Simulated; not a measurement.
# Ti23ZnO48 at 2 levels of theory: results, times and hardware

The system is a supercell of composition Ti23ZnO48. A run at the HSE06 level (72 atoms, 1×1×1 shifted k mesh) finished in 16 s, on one NVIDIA GB200 GPU and 8 threads of an Arm Neoverse V2. Every run below took under a minute.

Cell: 72 atoms, edges of 9.183, 9.183 and 8.817 Å, angles of 90°, 10.33 Å³ per atom. Single point with forces, populations and analysis of states, run with an electronic-structure code. Settings: plane waves to 420 eV with PAW; a 1×1×1 shifted k mesh; no spin polarisation; symmetry off. HSE06 took 16 s on one NVIDIA GB200 GPU and 8 threads of an Arm Neoverse V2. Result: gap 0.57 eV, largest force 0.555 eV/Å.

At one k point in this cell, the results of HSE06 may be off. The forces show that the atoms are well away from equilibrium.

Starting cell: 72 atoms, edges of 9.183, 9.183 and 8.817 Å, angles of 90°, 10.33 Å³ per atom. Its atoms' positions may differ from those above. Relaxation of the atoms, computed with an electronic-structure code. Further output: populations. Settings: plane waves to 420 eV with PAW; a 1×1×1 shifted k mesh; no spin polarisation; symmetry off. PBEsol took 6.6 s on one NVIDIA GB200 GPU and 8 threads of an Arm Neoverse V2. Result: gap 0.31 eV.

The HSE06 run was launched with `dft run in.yaml --threads 8 --pin off --max-ram 118750MiB --runs-dir r --events-out ev --progress --plain --backend cuda --devices 0, --max-vram 170GiB`.

Each time is the wall time of a single run on a shared host, where other jobs can slow it. Other jobs may have used the GPU too. The times of the program are those of a development build of December 2026. Gaps lie between the cell's highest filled and lowest empty level on the k mesh. The 1×1×1 mesh is coarse, and a denser one would cost more. Results belong to these settings; their convergence is not shown here.
